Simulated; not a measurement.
# CH5AlB: results and run times by method

CH5AlB has 8 atoms, and is taken here as neutral and with spin multiplicity 2. A run at the CCSD(T)/def2-TZVPP level (174 basis functions) finished in 70 s, on 2 threads of an Arm Neoverse V1. Every run below took under five minutes.

Neighbour distances: Al–C 1.95 Å, Al–B 1.99 Å, C–H 1.09 to 1.10 Å, B–H 1.20 Å. Single points, computed with an electronic-structure code. Settings: def2-TZVPP (174 functions); unrestricted. Hardware for each run: 2 threads of an Arm Neoverse V1.

| Method | Energy (hartree) | Correlation energy (hartree) | Wall time | Notes |
| --- | --- | --- | --- | --- |
| PBE-D4 | −308.11020 | – | 2.6 s |  |
| r²SCAN-D4 | −308.27702 | – | 6.0 s |  |
| B3LYP-D4 | −308.38885 | – | 3.6 s |  |
| PBE0-D4 | −308.14721 | – | 3.5 s |  |
| ωB97M-V | −308.27874 | – | 12 s |  |
| CCSD(T) | −307.74184 | −0.40449 | 70 s | 7 frozen orbitals |

No ratio to PBE-D4 is drawn for the higher levels, because of different settings or searches for a lower state.

The CCSD(T) run was launched with `dft run in.yaml --threads 2 --pin off --events-out ev --progress --plain --max-ram 4352MiB`.

Times are wall-clock times, each measured once on a host shared with other jobs, which makes it rough. The times of the program are those of a development build of December 2026. Unless noted, its times include a search for a lower state from other starts. Results belong to these settings; their convergence is not shown here.
